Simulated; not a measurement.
# Timings for MgCu3: PBE and r²SCAN

The system is a crystal of composition MgCu3. A relaxation of cell and atoms at the r²SCAN level (4 atoms, 6×6×6 k mesh) took 31 s, on 1 thread of a virtual AMD Turin (Zen 5). Every run below took under a minute.

Starting cell: 4 atoms, space group Fm-3m, edges of 4.272 Å, angles of 60°, 13.78 Å³ per atom. Relaxations of cell and atoms, run with an electronic-structure code. Settings: no spin polarisation.

| Method | Basis | k mesh | Relaxed volume (Å³/atom) | Gap (eV) | Wall time | Hardware |
| --- | --- | --- | --- | --- | --- | --- |
| PBE | PAW, 420 eV | 14×14×14 | 13.48 | none | 51 s | 1 thread, Arm Neoverse V2 |
| r²SCAN | PAW, 500 eV | 6×6×6 | 12.94 | none | 31 s | 1 thread, virtual AMD Turin (Zen 5) |

No cost ratio is given, since the runs differ in hardware and settings.

The r²SCAN run was launched with `dft run input.yaml --threads 1 --pin off --max-ram 3072MiB --backend cpu --events-out ev --progress --plain --runs-dir out`.

Each time is the wall time of a single run on a shared host, where other jobs can slow it. The times of the program are those of a development build of December 2026. Results belong to these settings; their convergence is not shown here.
